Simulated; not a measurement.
# C3H11BN2: results and run times by method

C3H11BN2 (SMILES [BH2-]1NCCC[NH2+]1) has 17 atoms, and is taken here as neutral and with spin multiplicity 1. A run at the r²SCAN-D4/def2-SVP level (139 basis functions) took 1.8 s, on 4 threads of an Arm Neoverse V1. Every run below took under ten seconds.

Neighbour distances include: C–N 1.44 to 1.46 Å, C–C 1.52 to 1.53 Å, B–N 1.51 to 1.66 Å, N–H 1.01 to 1.02 Å. Single points, run with an electronic-structure code. Each run used 4 threads of an Arm Neoverse V1.
- r²SCAN-D4 (def2-SVP, 139 functions; no search from other starts): 1.8 s; energy −254.97625 hartree
- HF (STO-3G, 41 functions): 0.18 s; energy −250.53036 hartree

No ratio is drawn from the two times, since the runs differ in settings.

The r²SCAN-D4/def2-SVP run was launched with `dft run input.yaml --threads 4 --pin off --max-ram 7830MiB --events-out events.jsonl --progress --plain --runs-dir runs`.

Times are wall-clock times, each measured once on a host shared with other jobs, which makes it rough. The times of the program are those of a development build of December 2026. Unless noted, its times include a search for a lower state from other starts. The results hold for the settings shown, and need not be converged.
